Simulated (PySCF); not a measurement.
# How long does B3LYP take for MgH2O2?

MgH2O2 has 5 atoms, and is taken here with a charge of +2 and with spin multiplicity 1. A run at the B3LYP-D3(BJ)/def2-TZVP level (106 basis functions) took 0.94 s in PySCF, on 1 thread of an AMD EPYC 9R14 (Zen 4). Every run below took under ten seconds.

Neighbour distances: Mg–O 2.05 Å, O–O 1.44 Å, O–H 0.99 Å. Single points, computed with PySCF 2.14.0 (with in-house routines). Settings: def2-TZVP (106 functions); density fitting. Each run used 1 thread of an AMD EPYC 9R14 (Zen 4).

| Method | Energy (hartree) | HOMO–LUMO gap (eV) | Wall time |
| --- | --- | --- | --- |
| PBE-D3(BJ) | −350.70750 | 3.91 | 2.1 s |
| TPSS-D3(BJ) | −351.02573 | 4.24 | 2.9 s |
| B3LYP-D3(BJ) | −351.00212 | 5.81 | 0.94 s |
| HSE06 | −350.74671 | 5.93 | 2.3 s |
| PBE0-D3(BJ) | −350.72078 | 6.71 | 0.91 s |

No ratio to PBE-D3(BJ) is drawn for the higher levels, because of different settings or a very short run.

Times are wall-clock times, each measured once on a shared host, where other jobs can slow it. The results hold for the settings shown, and need not be converged.
